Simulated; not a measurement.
# The cost of calculations on C2H3LiN

C2H3LiN (SMILES [Li][NH+]=C=C) has 7 atoms, and is taken here with a charge of +1 and with spin multiplicity 1. A run at the CCSD(T)/def2-TZVPP level (154 basis functions) finished in 34 s, on 1 thread of an Arm Neoverse V2. Every run below took under a minute.

Neighbour distances include: C–N 1.24 Å, C–C 1.28 Å, Li–N 1.92 Å, N–H 1.02 Å. Single points, computed with an electronic-structure code. Each run used 1 thread of an Arm Neoverse V2.
- r²SCAN-D4 (def2-SVP, 66 functions; no search from other starts): 1.6 s; energy −139.87047 hartree
- HF (STO-3G, 23 functions): 0.12 s; energy −137.42976 hartree

No ratio is drawn from the two times, since the runs differ in settings.

Another geometry was used too. Neighbour distances include: C–N 1.25 Å, C–C 1.30 Å, Li–N 1.96 Å, N–H 1.03 Å. Single point, run with an electronic-structure code. Settings: def2-TZVPP (154 functions). CCSD(T) (3 frozen orbitals) took 34 s on 1 thread of an Arm Neoverse V2. Result: energy −139.81389 hartree, correlation energy −0.58785 hartree.

The CCSD(T)/def2-TZVPP run was launched with `dft run input.yaml --threads 1 --pin off --max-ram 2610MiB --events-out events.jsonl --progress --plain --runs-dir runs`.

Each time is the wall time of a single run on a host shared with other jobs, which makes it rough. The times of the program are those of a development build of December 2026. Unless noted, its times include a search for a lower state from other starts. The results hold for the settings shown, and need not be converged.
